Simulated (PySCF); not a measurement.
What KT3 and PBE0 cost for C5H6OS

C5H6OS (SMILES COc1ccsc1) has 13 atoms, and is taken here as neutral and with spin multiplicity 1. An NMR calculation at the PBE0/pcSseg-2 level (343 basis functions) finished in 75 s in PySCF, on 1 thread of an Arm Neoverse V1. Every run below took under five minutes.

Neighbour distances: C–S 1.70 to 1.71 Å, C–O 1.35 to 1.41 Å, C–C 1.36 to 1.42 Å, C–H 1.08 to 1.10 Å. NMR calculations, computed with PySCF 2.14.0 (with in-house routines). Settings: pcSseg-2 (343 functions); density fitting. Each run used 1 thread of an Arm Neoverse V1.

Method   Mean C shielding (ppm)  Mean H shielding (ppm)  HOMO–LUMO gap (eV)  Wall time  Notes
KT3      73.8                    26.41                   4.22                80 s
B97-2    68.5                    26.36                   5.79                60 s
PBE0     66.9                    26.21                   6.07                75 s       also field gradients and fields on a grid
ωB97X-D  65.2                    26.31                   9.57                80 s

With matching settings and hardware, ωB97X-D took about as long as KT3. No ratio to KT3 is drawn for PBE0, since the runs differ in settings.

Each time is the wall time of a single run on a shared host, where other jobs can slow it. Results belong to these settings; their convergence is not shown here.
